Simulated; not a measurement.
# How long does HSE06 take for Ba3SrSn4O12?

The system is a periodic cell of composition Ba3SrSn4O12. A run at the HSE06+SOC level (40 atoms, 1×1×1 k mesh) took 13 min, on 7 threads of an Arm Neoverse V2.

Cell: 40 atoms, edges of 8.212 Å, angles of 90°, 13.84 Å³ per atom. Single point with forces, populations and analysis of states, run with an electronic-structure code. Settings: plane waves to 420 eV with PAW; a 1×1×1 k mesh; noncollinear spin. HSE06+SOC took 13 min on 7 threads of an Arm Neoverse V2. Result: gap 2.92 eV, largest force 0.070 eV/Å.

Starting cell: 40 atoms, edges of 8.220 Å, angles of 90°, 13.89 Å³ per atom. Relaxation of the atoms and part of the cell, run with an electronic-structure code. Further output: populations. Settings: plane waves to 420 eV with PAW; a 1×1×1 shifted k mesh; no spin polarisation; symmetry off. PBEsol took 40 s on 7 threads of an Arm Neoverse V2. Result: relaxed volume 13.84 Å³/atom, gap 2.66 eV.

The HSE06+SOC run was launched with `dft run in.yaml --threads 7 --pin off --max-ram 13300MiB --runs-dir r --events-out ev --progress --plain`.

Times are wall-clock times, each measured once on a shared host, where other jobs can slow it. The times of the program are those of a development build of December 2026. With spin, its times can include a search for a lower state. Gaps are read on the k mesh, which can miss the band edges. The 1×1×1 mesh is coarse, and a denser one would cost more. Results belong to these settings; their convergence is not shown here.
